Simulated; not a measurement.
Timings for CH5BFLiSi: HF and r²SCAN

CH5BFLiSi has 10 atoms, and is taken here as neutral and with spin multiplicity 1. A run at the r²SCAN-D4/def2-SVP level (94 basis functions) finished in 2.9 s, on 2 threads of an Intel Xeon at 2.5 GHz (Skylake/Cascade Lake). Every run below took under ten seconds.

Neighbour distances include: B–Si 1.96 Å, B–F 1.51 Å, Li–F 1.72 Å, B–C 1.44 Å. Single points, computed with an electronic-structure code. Hardware for each run: 2 threads of an Intel Xeon at 2.5 GHz (Skylake/Cascade Lake).

Method     Basis                    Energy (hartree)  Wall time  Notes
r²SCAN-D4  def2-SVP (94 functions)  −462.53500        2.9 s      no search from other starts
HF         STO-3G (34 functions)    −455.71764        0.45 s

No ratio is drawn from the two times, since the runs differ in settings.

The r²SCAN-D4/def2-SVP run was launched with:
    dft run input.yaml --threads 2 --pin off --max-ram 4350MiB --events-out events.jsonl --progress --plain --runs-dir runs

Times are wall-clock times, each measured once on a shared host, where other jobs can slow it. The program was a development build of December 2026, and later builds may differ in speed. Unless noted, its times include a search for a lower state from other starts. Results belong to these settings; their convergence is not shown here.
